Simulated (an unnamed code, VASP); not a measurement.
The cost of calculations on SiO2

The system is a periodic cell of composition SiO2. A run at the B3LYP level (24 atoms, 1×1×1 shifted k mesh) took 7.2 s in the unnamed code, on 8 threads of an Arm Neoverse V2.

Cell: 24 atoms, space group P4_12_12, edges of 8.726, 8.726 and 7.186 Å, angles of 65.7°, 65.7° and 48.6°, 15.27 Å³ per atom. Single points with forces, run with the unnamed code. Settings: no spin polarisation.

Method  Basis                         k mesh         Gap (eV)  Pressure (GPa)  Largest force (eV/Å)  Wall time  Hardware                                            Notes
LDA     PAW (an earlier set), 420 eV  1×1×1 shifted  5.79      −5.6            0.338                 1.2 s      8 threads, Intel Xeon Platinum 8375C (Ice Lake)     also stress
PBE     PAW (an earlier set), 420 eV  1×1×1 shifted  6.01      –               0.014                 1.1 s      8 threads, Intel Xeon Platinum 8375C (Ice Lake)
r²SCAN  PAW (an earlier set), 500 eV  1×1×1 shifted  6.64      −4.3            0.267                 2.7 s      8 threads, Intel Xeon Platinum 8375C (Ice Lake)     also stress
B3LYP   PAW (an earlier set), 420 eV  1×1×1 shifted  8.04      –               0.286                 7.2 s      8 threads, Arm Neoverse V2
HSE06   PAW (an earlier set), 420 eV  1×1×1 shifted  7.81      −4.4            0.314                 11 s       8 threads, Intel Xeon Platinum 8375C (Ice Lake)     also stress
HSE06   PAW (an earlier set), 420 eV  1×1×1 shifted  7.81      −4.4            0.314                 6.2 s      1 × NVIDIA H100 + 2 threads, AMD EPYC 7R13 (Zen 3)  also stress
PBE0    PAW (an earlier set), 420 eV  1×1×1          8.08      −4.5            0.315                 2.6 s      8 threads, AMD EPYC 9R45 (Zen 5)                    also stress

On like hardware and at like settings, HSE06 (CPU) took about 9.1 times as long as LDA. No ratio to LDA is drawn for the other higher levels, since the runs differ in hardware or settings. The gap is 2.03 eV wider with B3LYP than with PBE.

The cell is the same as above. Single points with forces and stress, computed with VASP 6.6.1. Settings: a 1×1×1 shifted k mesh; no spin polarisation; symmetry off. Each run used 1 MPI rank on an Intel Xeon.

Method  Basis                Pressure (GPa)  Largest force (eV/Å)  Notes
PBE     PAW (O, Si), 700 eV  −0.2            0.033                 also fields on a grid
r²SCAN  PAW (O, Si), 770 eV  −4.3            0.280
HSE06   PAW (O, Si), 520 eV  −4.8            0.330                 PRECFOCK = Fast

The B3LYP run was launched with:
    dft run input.yaml --threads 8 --pin off --max-ram 18841MiB --backend cpu --events-out ev --progress --plain --runs-dir out

Times are wall-clock times, each measured once on a shared host, where other jobs can slow it. Other jobs may have used the GPU too. The unnamed code was a development build of December 2026, and later builds may differ in speed. Gaps are read on the k mesh, which can miss the band edges. The 1×1×1 mesh is coarse, and a denser one would cost more. Results belong to these settings; their convergence is not shown here.
